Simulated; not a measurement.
# C2H7GeN at 8 levels of theory: results, times and hardware

C2H7GeN (SMILES C[N]1[CH2][GeH2]1) has 11 atoms, and is taken here as neutral and with spin multiplicity 1. A run at the CCSD(T)/def2-TZVPP level (239 basis functions) took 2.9 min, on 4 threads of an Arm Neoverse V1.

Neighbour distances include: Ge–N 1.87 Å, Ge–C 1.92 Å, C–N 1.44 to 1.46 Å, Ge–H 1.52 to 1.53 Å. Single points, computed with an electronic-structure code. Each run used 4 threads of an Arm Neoverse V1.

| Method | Basis | Energy (hartree) | Correlation energy (hartree) | HOMO–LUMO gap (eV) | Dipole (D) | Wall time | Notes |
| --- | --- | --- | --- | --- | --- | --- | --- |
| PBE-D4 | def2-TZVPP (239 functions) | −2211.67927 | – | 4.00 | 0.95 | 2.7 s | also forces |
| r²SCAN-D4 | def2-TZVPP (239 functions) | −2212.07711 | – | 4.41 | 0.98 | 5.5 s | also forces |
| B3LYP-D4 | def2-TZVPP (239 functions) | −2212.22901 | – | 5.53 | 1.09 | 5.5 s | also forces |
| PBE0-D4 | def2-TZVPP (239 functions) | −2211.74680 | – | 5.98 | – | 3.3 s |  |
| ωB97X-V | def2-TZVPP (239 functions) | −2211.93409 | – | 10.23 | – | 8.5 s |  |
| B2PLYP | def2-TZVPP (239 functions) | −2211.67453 | – | – | – | 6.0 s | 12 frozen orbitals |
| MP2 | def2-QZVPP (470 functions) | −2210.77065 | −1.12154 | – | – | 26 s | 12 frozen orbitals |
| CCSD(T) | def2-TZVPP (239 functions) | −2210.48611 | −0.88565 | – | – | 2.9 min | 12 frozen orbitals |

On like hardware and at like settings, r²SCAN-D4/def2-TZVPP took about 2.0 times as long as PBE-D4/def2-TZVPP, and B3LYP-D4/def2-TZVPP about 2.0 times. No ratio to PBE-D4/def2-TZVPP is drawn for the other higher levels, since the runs differ in settings.

The CCSD(T)/def2-TZVPP run was launched with `dft run in.yaml --threads 4 --pin off --events-out ev --progress --plain --max-ram 10444MiB`.

Times are wall-clock times, each measured once on a shared host, where other jobs can slow it. The program was a development build of December 2026, and later builds may differ in speed. Unless noted, its times include a search for a lower state from other starts. Results belong to these settings; their convergence is not shown here.
